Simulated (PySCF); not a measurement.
# The cost of calculations on C4H3N2

C4H3N2 (SMILES [c]1cccnn1) has 9 atoms, and is taken here as neutral and with spin multiplicity 2. A run at the B3LYP-D3(BJ)/def2-TZVP level (204 basis functions) finished in 20 s in PySCF, on 1 thread of an Arm Neoverse V1.

Neighbour distances: N–N 1.33 Å, C–N 1.27 to 1.33 Å, C–C 1.39 to 1.41 Å, C–H 1.09 Å. Single points, run with PySCF 2.14.0 (with in-house routines). Settings: def2-TZVP (204 functions); unrestricted; density fitting. Each run used 1 thread of an Arm Neoverse V1.

| Method | Energy (hartree) | Dipole (D) | Wall time |
| --- | --- | --- | --- |
| LDA | −261.42904 | 4.17 | 19 s |
| PBE-D3(BJ) | −263.39858 | 4.06 | 22 s |
| B3LYP-D3(BJ) | −263.71942 | 4.21 | 20 s |
| HSE06 | −263.41773 | 4.24 | 36 s |
| PBE0-D3(BJ) | −263.40112 | 4.23 | 21 s |

At the same numerical settings on the same kind of machine, PBE0-D3(BJ) took about as long as PBE-D3(BJ).

Each time is the wall time of a single run on a host shared with other jobs, which makes it rough. Results belong to these settings; their convergence is not shown here.
